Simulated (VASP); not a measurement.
How long does r²SCAN take for TbRh?

The system is a crystal of composition TbRh. A run at the r²SCAN level (2 atoms, 7×7×7 k mesh) finished in 96 s in VASP, with 1 MPI rank on an Intel Xeon. Every run below took under five minutes.

Cell: 2 atoms, space group Pm-3m, edges of 3.417 Å, angles of 90°, 19.95 Å³ per atom. Single points, run with VASP 6.6.1. Settings: a 7×7×7 k mesh; no spin polarisation. Each run used 1 MPI rank on an Intel Xeon.

Method  Basis                    Gap (eV)  Pressure (GPa)  Wall time
PBE     PAW (Rh_pv, Tb), 600 eV  none      −0.3            23 s
r²SCAN  PAW (Rh_pv, Tb), 800 eV  none      −2.9            96 s

No ratio is drawn from the two times, since the runs differ in settings. The time of r²SCAN includes a first step with PBE, which took 24 s.

Each step of the r²SCAN run was launched with:
    mpirun -np 1 vasp_std > vasp.out

Times are wall-clock times, each measured once on a shared host, where other jobs can slow it. Results belong to these settings; their convergence is not shown here.
